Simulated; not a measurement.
# How long does CCSD(T) take for CH4FInO?

CH4FInO has 8 atoms, and is taken here as neutral and with spin multiplicity 1. A run at the CCSD(T)/def2-SVP level (88 basis functions) finished in 12 s, on 1 thread of an Arm Neoverse V2.

Neighbour distances include: In–F 2.08 Å, In–O 2.54 Å, C–O 1.40 Å, O–H 0.99 Å. Single points, computed with an electronic-structure code. Settings: core potential. Hardware for each run: 1 thread of an Arm Neoverse V2.
- PBE0 (def2-TZVPD, 209 functions; also forces): 13 s; energy −405.64726 hartree, HOMO–LUMO gap 5.79 eV, dipole 2.47 D
- MP2 (def2-TZVPP, 199 functions; 7 frozen orbitals): 7.2 s; energy −404.82073 hartree, correlation energy −0.96097 hartree
- CCSD(T) (def2-SVP, 88 functions; 7 frozen orbitals): 12 s; energy −404.24104 hartree, correlation energy −0.64970 hartree

No ratio to PBE0/def2-TZVPD is drawn for MP2/def2-TZVPP or CCSD(T)/def2-SVP, since the runs differ in settings.

Another geometry was used too. Neighbour distances include: In–F 2.12 Å, In–O 2.55 Å, C–O 1.41 Å, O–H 0.97 Å. Single point, run with an electronic-structure code. Settings: def2-SVP (88 functions); no search from other starts; core potential. r²SCAN-D4 took 2.4 s on 1 thread of an Arm Neoverse V2. Result: energy −405.56250 hartree.

The CCSD(T)/def2-SVP run was launched with `dft run input.yaml --threads 1 --pin off --max-ram 2610MiB --events-out events.jsonl --progress --plain --runs-dir runs`.

Times are wall-clock times, each measured once on a host shared with other jobs, which makes it rough. The program was a development build of December 2026, and later builds may differ in speed. Unless noted, its times include a search for a lower state from other starts. Results belong to these settings; their convergence is not shown here.
